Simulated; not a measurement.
# BaIn31O48 at 2 levels of theory: results, times and hardware

The system is a supercell of composition BaIn31O48 with a charge of −1 per cell. A relaxation of the atoms at the HSE06 level (80 atoms, 1×1×1 shifted k mesh) needed 56 s, on one NVIDIA GB300 GPU and 8 threads of an Arm Neoverse V2. Every run below took under a minute.

Starting cell: 80 atoms, edges of 10.161 Å, angles of 90°, 13.12 Å³ per atom. Relaxation of the atoms, run with an electronic-structure code. Further output: populations and analysis of states. Settings: plane waves to 420 eV with PAW; a 1×1×1 shifted k mesh; no spin polarisation; symmetry off. HSE06 took 56 s on one NVIDIA GB300 GPU and 8 threads of an Arm Neoverse V2. Result: gap 3.48 eV.

Starting cell: 80 atoms, edges of 10.161 Å, angles of 90°, 13.12 Å³ per atom. Its atoms' positions may differ from those above. Relaxation of the atoms, computed with an electronic-structure code. Further output: populations. Settings: plane waves to 420 eV with PAW; a 1×1×1 shifted k mesh; no spin polarisation; symmetry off. PBEsol took 8.2 s on one NVIDIA GB300 GPU and 8 threads of an Arm Neoverse V2. Result: gap 1.88 eV.

The HSE06 run was launched with `dft run in.yaml --threads 8 --pin off --max-ram 118750MiB --runs-dir r --events-out ev --progress --plain --backend cuda --devices 0,`.

Each time is the wall time of a single run on a host shared with other jobs, which makes it rough. Other jobs may have used the GPU too. The times of the program are those of a development build of December 2026. Gaps lie between the cell's highest filled and lowest empty level on the k mesh. Results belong to these settings; their convergence is not shown here.
